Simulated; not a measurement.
# What PBEsol and HSE06 cost for TiB30As32

The system is a supercell of composition TiB30As32 with a charge of +1 per cell. A run at the HSE06 level (63 atoms, 1×1×1 shifted k mesh) finished in 32 s, on one NVIDIA GB200 GPU and 8 threads of an Arm Neoverse V2. Every run below took under a minute.

Cell: 63 atoms, edges of 9.536 Å, angles of 90°, 13.76 Å³ per atom. Single point with forces, populations and analysis of states, computed with an electronic-structure code. Settings: plane waves to 420 eV with PAW; a 1×1×1 shifted k mesh; spin-polarised; symmetry off. HSE06 took 32 s on one NVIDIA GB200 GPU and 8 threads of an Arm Neoverse V2. Result: largest force 0.281 eV/Å.

At one k point in this cell, the results of HSE06 may be off.

Starting cell: 63 atoms, edges of 9.536 Å, angles of 90°, 13.76 Å³ per atom. Its atoms' positions may differ from those above. Relaxation of the atoms, computed with an electronic-structure code. Further output: populations. Settings: plane waves to 420 eV with PAW; a 1×1×1 shifted k mesh; spin-polarised; symmetry off. PBEsol took 19 s on one NVIDIA GB200 GPU and 8 threads of an Arm Neoverse V2. Result: gap 0.14 eV, net moment 1.00 μB.

The HSE06 run was launched with `dft run in.yaml --threads 8 --pin off --max-ram 118750MiB --runs-dir r --events-out ev --progress --plain --backend cuda --devices 0, --max-vram 170GiB`.

Each time is the wall time of a single run on a host shared with other jobs, which makes it rough. Other jobs may have used the GPU too. The times of the program are those of a development build of December 2026. With spin, its times can include a search for a lower state. Gaps lie between the cell's highest filled and lowest empty level on the k mesh. The results hold for the settings shown, and need not be converged.
